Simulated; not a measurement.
# GaGeHOCl2: results and run times by method

GaGeHOCl2 has 6 atoms, and is taken here as neutral and with spin multiplicity 1. A run at the r²SCAN-D4/def2-SVP level (119 basis functions) took 2.2 s, on 2 threads of an Intel Xeon 6975P-C (Granite Rapids). Every run below took under ten seconds.

Neighbour distances: Ge–Cl 2.26 Å, Ga–Cl 2.26 to 2.73 Å, Ge–O 1.71 Å, O–H 0.98 Å. Single points, computed with an electronic-structure code. Each one ran with 2 threads of an Intel Xeon 6975P-C (Granite Rapids).

| Method | Basis | Energy (hartree) | HOMO–LUMO gap (eV) | Wall time | Notes |
| --- | --- | --- | --- | --- | --- |
| r²SCAN-D4 | def2-SVP (119 functions) | −4997.26586 | 3.02 | 2.2 s | no search from other starts |
| HF | STO-3G (60 functions) | −4936.30497 | – | 1.6 s |  |

No ratio is drawn from the two times, since the runs differ in settings.

The r²SCAN-D4/def2-SVP run was launched with `dft run input.yaml --threads 2 --pin off --max-ram 4350MiB --events-out events.jsonl --progress --plain --runs-dir runs`.

Each time is the wall time of a single run on a shared host, where other jobs can slow it. The program was a development build of December 2026, and later builds may differ in speed. Unless noted, its times include a search for a lower state from other starts. The results hold for the settings shown, and need not be converged.
